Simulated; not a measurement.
# Ge55Si9: results and run times by method

The system is a periodic cell of composition Ge55Si9. A run at the HSE06 level (64 atoms, 1×1×1 k mesh) finished in 40 s, on one NVIDIA GB300 GPU and 8 threads of an Arm Neoverse V2.

Cell: 64 atoms, space group P1, edges of 11.269 Å, angles of 90°, 22.36 Å³ per atom. Single points with forces, populations and analysis of states, computed with an electronic-structure code. Settings: a 1×1×1 k mesh; no spin polarisation. Each one ran with one NVIDIA GB300 GPU and 8 threads of an Arm Neoverse V2.
- PBE (plane waves to 420 eV with PAW): 3.2 s; gap 0.24 eV, largest force 0.087 eV/Å
- r²SCAN (plane waves to 500 eV with PAW): 5.7 s; gap 0.52 eV, largest force 0.100 eV/Å
- HSE06 (plane waves to 420 eV with PAW): 40 s; gap 0.95 eV, largest force 0.102 eV/Å

No ratio to PBE is drawn for r²SCAN or HSE06, because of different settings or a GPU on a shared host. The gap is 0.71 eV wider with HSE06 than with PBE.

The HSE06 run was launched with `dft run in.yaml --threads 8 --pin off --max-ram 118750MiB --runs-dir r --events-out ev --progress --plain --backend cuda --devices 0,`.

Times are wall-clock times, each measured once on a host shared with other jobs, which makes it rough. Other jobs may have used the GPU too. The program was a development build of December 2026, and later builds may differ in speed. Gaps are read on the k mesh, which can miss the band edges. The results hold for the settings shown, and need not be converged.
